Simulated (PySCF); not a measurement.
# C4H3O3: results and run times by method

C4H3O3 (SMILES O=C1C=CC(=[OH+])O1) has 10 atoms, and is taken here with a charge of +1 and with spin multiplicity 1. A run at the PBE0-D3(BJ)/def2-TZVP level (235 basis functions) finished in 12 s in PySCF, on 1 thread of an Arm Neoverse V1. Every run below took under a minute.

Neighbour distances: C–O 1.16 to 1.51 Å, C–C 1.34 to 1.48 Å, O–H 0.98 Å, C–H 1.09 Å. Single points, computed with PySCF 2.14.0 (with in-house routines). Settings: def2-TZVP (235 functions); density fitting. Each one ran with 1 thread of an Arm Neoverse V1.
- OPBE: 30 s; energy −379.58362 hartree, HOMO–LUMO gap 3.25 eV
- B97-2: 13 s; energy −379.62142 hartree, HOMO–LUMO gap 5.43 eV
- PBE0-D3(BJ): 12 s; energy −379.34305 hartree, HOMO–LUMO gap 5.78 eV

On like hardware and at like settings, PBE0-D3(BJ) took about 0.41 times as long as OPBE. A ratio under one can come from fewer iterations or a quieter host.

Each time is the wall time of a single run on a shared host, where other jobs can slow it. The results hold for the settings shown, and need not be converged.
